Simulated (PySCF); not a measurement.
The cost of calculations on C7H12Ge

C7H12Ge (SMILES C=C(C)[CH]1C=C[CH2][GeH2]1) has 20 atoms, and is taken here as neutral and with spin multiplicity 1. An NMR calculation at the PBE0/pcSseg-1 level (220 basis functions) took 43 s in PySCF, on 1 thread of an Intel Xeon Platinum 8488C (Sapphire Rapids). Every run below took under a minute.

Neighbour distances: Ge–C 1.97 to 1.99 Å, C–C 1.34 to 1.50 Å, Ge–H 1.54 Å, C–H 1.09 to 1.11 Å. NMR calculations, computed with PySCF 2.14.0 (with in-house routines). Settings: pcSseg-1 (220 functions); density fitting. Each run used 1 thread of an Intel Xeon Platinum 8488C (Sapphire Rapids).

Method  Mean C shielding (ppm)  Mean H shielding (ppm)  HOMO–LUMO gap (eV)  Wall time  Notes
B97-2   93.9                    27.88                   6.75                42 s
PBE0    92.8                    27.75                   7.04                43 s       also field gradients

No cost ratio is given, since the runs differ in settings.

Times are wall-clock times, each measured once on a shared host, where other jobs can slow it. Results belong to these settings; their convergence is not shown here.
